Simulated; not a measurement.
# GaP2 at 11 levels of theory: results, times and hardware

GaP2 has 3 atoms, and is taken here as neutral and with spin multiplicity 2. A run at the CCSD(T)/def2-TZVPP level (132 basis functions) finished in 12 s, on 4 threads of an Arm Neoverse V1, building on an earlier run.

Neighbour distances: Ga–P 2.61 Å, P–P 1.96 Å. Single points, run with an electronic-structure code. Settings: unrestricted. Each run used 4 threads of an Arm Neoverse V1.

| Method | Basis | Energy (hartree) | Correlation energy (hartree) | Wall time | Notes |
| --- | --- | --- | --- | --- | --- |
| PBE-D4 | def2-TZVP (122 functions) | −2606.98489 | – | 1.4 s | no search from other starts; started from an earlier run |
| B97M-V | def2-TZVP (122 functions) | −2607.02811 | – | 5.5 s | no search from other starts; started from an earlier run |
| r²SCAN-D4 | def2-TZVP (122 functions) | −2607.51215 | – | 4.0 s | no search from other starts; started from an earlier run |
| HF | 6-31G (53 functions) | −2604.27990 | – | 0.55 s | no search from other starts |
| B3LYP-D4 | def2-TZVP (122 functions) | −2607.66889 | – | 2.2 s | no search from other starts; started from an earlier run |
| PBE0-D4 | def2-TZVP (122 functions) | −2607.06811 | – | 3.4 s | started from an earlier run |
| r²SCANh-D4 | def2-TZVP (122 functions) | −2607.49563 | – | 4.8 s | no search from other starts; started from an earlier run |
| B2PLYP | def2-TZVP (122 functions) | −2606.96595 | – | 4.0 s | 19 frozen orbitals; no search from other starts; started from an earlier run |
| MP2 | def2-TZVP (122 functions) | −2605.19890 | −0.45699 | 1.9 s | 19 frozen orbitals; no search from other starts; started from an earlier run |
| RPA@PBE | def2-TZVP (122 functions) | −2605.45528 | −0.76548 | 2.2 s | 19 frozen orbitals; no search from other starts; started from an earlier run |
| CCSD(T) | def2-TZVPP (132 functions) | −2605.26304 | −0.52105 | 12 s | 19 frozen orbitals; no search from other starts; started from an earlier run |

No ratio to PBE-D4/def2-TZVP is drawn for the higher levels, because of different settings or a start from an earlier run. ⟨S²⟩ of the unrestricted determinant reaches 1.06, against 0.75 for a pure spin state.

The CCSD(T)/def2-TZVPP run was launched with `dft run in.yaml --threads 4 --pin off --events-out ev --progress --plain --max-ram 3916MiB`.

Each time is the wall time of a single run on a shared host, where other jobs can slow it. The times of the program are those of a development build of December 2026. Unless noted, its times include a search for a lower state from other starts. Results belong to these settings; their convergence is not shown here.
